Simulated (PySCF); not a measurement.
# How long does PBE0 take for C4H4N?

C4H4N (SMILES C1=CC=[NH+]C=1) has 9 atoms, and is taken here with a charge of +1 and with spin multiplicity 1. A run at the PBE0-D3(BJ)/def2-TZVP level (179 basis functions) needed 8.3 s in PySCF, on 1 thread of an Arm Neoverse N1.

Neighbour distances: C–N 1.34 to 1.38 Å, C–C 1.35 to 1.41 Å, N–H 1.02 Å, C–H 1.09 to 1.10 Å. Single points, computed with PySCF 2.14.0 (with in-house routines). Settings: def2-TZVP (179 functions); density fitting.
- PBE0-D3(BJ): 8.3 s on 1 thread of an Arm Neoverse N1; energy −208.98400 hartree, HOMO–LUMO gap 3.46 eV
- ωB97X-D3(BJ): 6.9 s on 1 thread of an Arm Neoverse V1; energy −209.30898 hartree, HOMO–LUMO gap 8.07 eV

No ratio is drawn from the two times, since the runs differ in hardware.

Times are wall-clock times, each measured once on a host shared with other jobs, which makes it rough. The results hold for the settings shown, and need not be converged.
